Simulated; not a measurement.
# How long does HSE06 take for W18Se37?

The system is a supercell of composition W18Se37 with a charge of −2 per cell. A run at the HSE06 level (55 atoms, 1×1×1 shifted k mesh) took 79 s, on one NVIDIA H100 GPU and 2 threads of an AMD EPYC 7R13 (Zen 3), building on an earlier run. Every run below took under five minutes.

Cell: 55 atoms, edges of 9.750, 9.750 and 12.826 Å, angles of 90°, 90° and 120°, 19.20 Å³ per atom. Single points with forces, run with an electronic-structure code. Settings: a 1×1×1 shifted k mesh; no spin polarisation. Each run used one NVIDIA H100 GPU and 2 threads of an AMD EPYC 7R13 (Zen 3).
- PBE (plane waves to 550 eV with PAW (an earlier set)): 6.4 s; gap 0.50 eV, largest force 0.013 eV/Å
- r²SCAN (plane waves to 500 eV with PAW (an earlier set)): 9.4 s; gap 0.57 eV, largest force 0.446 eV/Å
- HSE06 (plane waves to 420 eV with PAW (an earlier set); started from an earlier run; also populations and analysis of states): 79 s; largest force 0.582 eV/Å

No ratio to PBE is drawn for r²SCAN or HSE06, since the runs differ in settings. At one k point in this cell, the results of HSE06 may be off.

Each time is the wall time of a single run on a host shared with other jobs, which makes it rough. Other jobs may have used the GPU too. The program was a development build of December 2026, and later builds may differ in speed. Gaps lie between the cell's highest filled and lowest empty level on the k mesh. The 1×1×1 mesh is coarse, and a denser one would cost more. The results hold for the settings shown, and need not be converged.
